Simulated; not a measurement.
# C3H5NSSi: results and run times by method

C3H5NSSi (SMILES [SiH3]c1nccs1) has 11 atoms, and is taken here as neutral and with spin multiplicity 1. A run at the CCSD(T)/def2-SVP level (117 basis functions) took 6.9 s, on 2 threads of an Intel Xeon 6975P-C (Granite Rapids).

Neighbour distances include: C–S 1.72 to 1.76 Å, Si–C 1.88 Å, C–N 1.31 to 1.37 Å, C–C 1.37 Å. Single points, computed with an electronic-structure code. Each run used 2 threads of an Intel Xeon 6975P-C (Granite Rapids).
- MP2 (def2-TZVPP, 278 functions; 14 frozen orbitals): 6.3 s; energy −858.46491 hartree, correlation energy −0.97442 hartree
- CCSD(T) (def2-SVP, 117 functions; 14 frozen orbitals): 6.9 s; energy −857.92135 hartree, correlation energy −0.86720 hartree

No cost ratio is given, since the runs differ in settings.

Another geometry was used too. Neighbour distances include: C–S 1.72 to 1.76 Å, Si–C 1.88 Å, C–N 1.29 to 1.35 Å, C–C 1.36 Å. Single point, run with an electronic-structure code. Settings: def2-SVP (117 functions); no search from other starts. r²SCAN-D4 took 1.2 s on 2 threads of an Intel Xeon 6975P-C (Granite Rapids). Result: energy −859.25351 hartree, HOMO–LUMO gap 4.64 eV.

The CCSD(T)/def2-SVP run was launched with `dft run input.yaml --threads 2 --pin off --max-ram 5220MiB --events-out events.jsonl --progress --plain --runs-dir runs`.

Each time is the wall time of a single run on a host shared with other jobs, which makes it rough. The times of the program are those of a development build of December 2026. Unless noted, its times include a search for a lower state from other starts. Results belong to these settings; their convergence is not shown here.
